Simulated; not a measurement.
# Timings for C2H6OSSi: BLYP, CCSD(T) and more

C2H6OSSi (SMILES OC1(S)C[SiH2]1) has 11 atoms, and is taken here as neutral and with spin multiplicity 1. A run at the CCSD(T)/def2-TZVPP level (261 basis functions) finished in 3.0 min, on 4 threads of an Arm Neoverse V2. Every run below took under five minutes.

Neighbour distances include: C–S 1.79 Å, Si–C 1.86 Å, C–O 1.39 Å, C–C 1.55 Å. Single points, computed with an electronic-structure code. Hardware for each run: 4 threads of an Arm Neoverse V2.

| Method | Basis | Energy (hartree) | Correlation energy (hartree) | HOMO–LUMO gap (eV) | Dipole (D) | Wall time | Notes |
| --- | --- | --- | --- | --- | --- | --- | --- |
| BLYP-D4 | def2-TZVPP (261 functions) | −842.72181 | – | 4.50 | – | 2.4 s |  |
| revPBE-D4 | def2-TZVPP (261 functions) | −842.61360 | – | 4.55 | – | 2.5 s |  |
| B97M-V | def2-TZVPP (261 functions) | −842.56688 | – | 4.98 | – | 11 s |  |
| r²SCAN-D4 | def2-TZVPP (261 functions) | −842.62730 | – | 5.00 | 0.72 | 6.5 s | also forces |
| HSE06-D4 | def2-TZVPP (261 functions) | −842.31294 | – | 5.73 | – | 4.0 s |  |
| PBE0-D4 | def2-TZVPP (261 functions) | −842.33552 | – | 6.50 | – | 3.9 s |  |
| r²SCAN0-D4 | def2-TZVPP (261 functions) | −842.59918 | – | 6.80 | – | 6.5 s |  |
| PBE-QIDH | def2-TZVPP (261 functions) | −842.13236 | – | – | – | 7.0 s | 13 frozen orbitals |
| MP2 | def2-QZVPP (491 functions) | −841.54639 | −0.94325 | – | – | 28 s | 13 frozen orbitals |
| RPA@PBE | def2-TZVPP (261 functions) | −841.96140 | −1.44864 | – | – | 6.5 s | 13 frozen orbitals |
| CCSD(T) | def2-TZVPP (261 functions) | −841.53943 | −0.96371 | – | – | 3.0 min | 13 frozen orbitals |

On like hardware and at like settings, PBE-QIDH/def2-TZVPP took about 3.0 times as long as BLYP-D4/def2-TZVPP, RPA@PBE/def2-TZVPP about 2.8 times and CCSD(T)/def2-TZVPP about 77 times. No ratio to BLYP-D4/def2-TZVPP is drawn for r²SCAN-D4/def2-TZVPP or MP2/def2-QZVPP, since the runs differ in settings.

The CCSD(T)/def2-TZVPP run was launched with `dft run in.yaml --threads 4 --pin off --events-out ev --progress --plain --max-ram 10444MiB`.

Times are wall-clock times, each measured once on a host shared with other jobs, which makes it rough. The times of the program are those of a development build of December 2026. Unless noted, its times include a search for a lower state from other starts. Results belong to these settings; their convergence is not shown here.
